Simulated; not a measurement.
C7H12: results and run times by method

C7H12 has 19 atoms, and is taken here with a charge of +1 and with spin multiplicity 2. A run at the CCSD(T)/def2-TZVPP level (385 basis functions) took 2.6 min, on one NVIDIA H100 GPU and 2 threads of an AMD EPYC 7R13 (Zen 3). Every run below took under five minutes.

Neighbour distances: C–C 1.33 to 1.54 Å, C–H 1.09 to 1.10 Å. Single points, computed with an electronic-structure code. Settings: unrestricted. Hardware for each run: one NVIDIA H100 GPU and 2 threads of an AMD EPYC 7R13 (Zen 3).

Method     Basis                       Energy (hartree)  Correlation energy (hartree)  Wall time  Notes
PBE-D4     def2-TZVPP (385 functions)  −273.37904        –                             6.0 s
r²SCAN-D4  def2-TZVPP (385 functions)  −273.58253        –                             3.9 s
B3LYP-D4   def2-TZVPP (385 functions)  −273.77889        –                             2.9 s
PBE0-D4    def2-TZVPP (385 functions)  −273.42222        –                             2.9 s
ωB97M-V    def2-TZVPP (385 functions)  −273.59733        –                             13 s
B2PLYP     def2-TZVPP (385 functions)  −273.47838        –                             9.1 s      7 frozen orbitals
MP2        def2-QZVPP (759 functions)  −273.08496        −1.19227                      12 s       7 frozen orbitals
CCSD(T)    def2-TZVPP (385 functions)  −273.12470        −1.24437                      2.6 min    7 frozen orbitals

No ratio to PBE-D4/def2-TZVPP is drawn for the higher levels, because of different settings or searches for a lower state.

The CCSD(T)/def2-TZVPP run was launched with:
    dft run in.yaml --threads 2 --pin off --events-out ev --progress --plain --max-ram 31744MiB --backend cuda --devices 0, --max-vram 18GiB

Each time is the wall time of a single run on a host shared with other jobs, which makes it rough. Other jobs may have used the GPU too. The times of the program are those of a development build of December 2026. Unless noted, its times include a search for a lower state from other starts. The results hold for the settings shown, and need not be converged.
